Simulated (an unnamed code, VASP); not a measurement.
# How long does HSE06 take for Pb12S12?

The system is a slab of composition Pb12S12. A run at the HSE06 level (24 atoms, 4×3×1 k mesh) finished in 45 s in the unnamed code, on one NVIDIA GB300 GPU and 8 threads of an Arm Neoverse V2.

Cell: 24 atoms, edges of 4.172, 5.900 and 35.946 Å, angles of 90°. Single point with forces, populations and analysis of states, run with the unnamed code. Settings: plane waves to 420 eV with PAW; a 4×3×1 k mesh; no spin polarisation. HSE06 took 45 s on one NVIDIA GB300 GPU and 8 threads of an Arm Neoverse V2. Result: gap 1.48 eV, largest force 0.152 eV/Å.

The cell is the same as above. Single point with forces and stress, run with VASP 6.6.1. Settings: plane waves to 520 eV with PAW (Pb_d, S); a 6×4×1 k mesh; no spin polarisation; PBEsol, with 8 MPI ranks on an AMD EPYC 7R43 (Zen 3). Result: gap 0.51 eV, largest force 0.032 eV/Å.

The HSE06 run was launched with `dft run in.yaml --threads 8 --pin off --max-ram 118750MiB --runs-dir r --events-out ev --progress --plain --backend cuda --devices 0,`.

Each time is the wall time of a single run on a shared host, where other jobs can slow it. Other jobs may have used the GPU too. The times of the unnamed code are those of a development build of December 2026. Gaps lie between the cell's highest filled and lowest empty level on the k mesh. The results hold for the settings shown, and need not be converged.
